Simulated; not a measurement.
# C5H5FO2 at 2 levels of theory: results, times and hardware

C5H5FO2 (SMILES O=C1CC=C(F)OC1) has 13 atoms, and is taken here as neutral and with spin multiplicity 3, which need not be its ground state. A run at the PBE0/def2-SVPD level (209 basis functions) took 36 s, on 2 threads of an Intel Xeon at 2.5 GHz (Skylake/Cascade Lake). Every run below took under a minute.

Neighbour distances: C–F 1.33 Å, C–O 1.22 to 1.43 Å, C–C 1.35 to 1.53 Å, C–H 1.10 to 1.12 Å. Single point, run with an electronic-structure code. Settings: def2-SVPD (209 functions); unrestricted. PBE0 took 36 s on 2 threads of an Intel Xeon at 2.5 GHz (Skylake/Cascade Lake). Result: energy −442.88480 hartree.

Another geometry was used too. Neighbour distances: C–F 1.34 Å, C–O 1.20 to 1.41 Å, C–C 1.32 to 1.52 Å, C–H 1.08 to 1.10 Å. Single point, computed with an electronic-structure code. Settings: def2-SVP (137 functions); unrestricted; no search from other starts. r²SCAN-D4 took 11 s on 2 threads of an Intel Xeon at 2.5 GHz (Skylake/Cascade Lake). Result: energy −443.10811 hartree.

The PBE0/def2-SVPD run was launched with `dft run input.yaml --threads 2 --pin off --max-ram 5220MiB --events-out events.jsonl --progress --plain --runs-dir runs`.

Each time is the wall time of a single run on a shared host, where other jobs can slow it. The times of the program are those of a development build of December 2026. Unless noted, its times include a search for a lower state from other starts. Results belong to these settings; their convergence is not shown here.
